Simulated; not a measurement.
# WO2Br2 at 11 levels of theory: results, times and hardware

WO2Br2 has 5 atoms, and is taken here as neutral and with spin multiplicity 1. A run at the CCSD(T)/def2-SVP level (124 basis functions) finished in 31 s, on 4 threads of an Arm Neoverse V1, building on an earlier run.

Neighbour distances: W–Br 2.43 Å, W–O 1.70 Å. Single points, run with an electronic-structure code. Settings: no search from other starts; core potential; started from an earlier run. Each one ran with 4 threads of an Arm Neoverse V1.

| Method | Basis | Energy (hartree) | Correlation energy (hartree) | HOMO–LUMO gap (eV) | Wall time | Notes |
| --- | --- | --- | --- | --- | --- | --- |
| PBE-D4 | def2-TZVP (198 functions) | −5365.30094 | – | 3.83 | 3.3 s |  |
| B97M-V | def2-TZVP (198 functions) | −5365.18728 | – | 4.35 | 12 s |  |
| r²SCAN-D4 | def2-TZVP (198 functions) | −5366.10696 | – | 4.23 | 6.5 s |  |
| HF | def2-TZVP (198 functions) | −5361.18503 | – | 11.94 | 4.7 s |  |
| B3LYP-D4 | def2-TZVP (198 functions) | −5366.23856 | – | 5.39 | 5.5 s |  |
| BHLYP-D4 | def2-TZVP (198 functions) | −5365.90756 | – | 7.73 | 6.0 s |  |
| LC-ωPBE | def2-TZVP (198 functions) | −5365.34340 | – | 10.50 | 4.4 s |  |
| PBE-QIDH | def2-TZVP (198 functions) | −5364.62726 | – | – | 11 s | 20 frozen orbitals |
| MP2 | def2-TZVP (198 functions) | −5362.67681 | −1.49168 | – | 6.0 s | 20 frozen orbitals |
| RPA@PBE | def2-TZVP (198 functions) | −5363.15126 | −2.06081 | – | 8.0 s | 20 frozen orbitals |
| CCSD(T) | def2-SVP (124 functions) | −5361.55729 | −1.22723 | – | 31 s | 20 frozen orbitals |

No ratio to PBE-D4/def2-TZVP is drawn for the higher levels, because of different settings or a start from an earlier run.

The CCSD(T)/def2-SVP run was launched with `dft run in.yaml --threads 4 --pin off --events-out ev --progress --plain --max-ram 3916MiB`.

Each time is the wall time of a single run on a host shared with other jobs, which makes it rough. The program was a development build of December 2026, and later builds may differ in speed. Results belong to these settings; their convergence is not shown here.
